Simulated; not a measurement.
# C2H8S2Si: results and run times by method

C2H8S2Si has 13 atoms, and is taken here with a charge of −1 and with spin multiplicity 2. A run at the LC-ωPBE/cc-pVDZ level (122 basis functions) took 8.0 s, on 4 threads of an AMD EPYC 9R45 (Zen 5). Every run below took under ten seconds.

Neighbour distances: Si–S 2.14 to 2.15 Å, Si–C 1.86 Å, S–H 1.34 Å, C–H 1.09 Å. Single points with forces, computed with an electronic-structure code. Settings: unrestricted. Hardware for each run: 4 threads of an AMD EPYC 9R45 (Zen 5).

| Method | Basis | Energy (hartree) | Wall time |
| --- | --- | --- | --- |
| SVWN5 | def2-mTZVPP (159 functions) | −1162.29892 | 2.2 s |
| LC-ωPBE | cc-pVDZ (122 functions) | −1166.52287 | 8.0 s |

No ratio is drawn from the two times, since the runs differ in settings.

The LC-ωPBE/cc-pVDZ run was launched with `dft run in.yaml --threads 4 --pin off --events-out ev --progress --plain --max-ram 10444MiB`.

Each time is the wall time of a single run on a host shared with other jobs, which makes it rough. The program was a development build of December 2026, and later builds may differ in speed. Unless noted, its times include a search for a lower state from other starts. The results hold for the settings shown, and need not be converged.
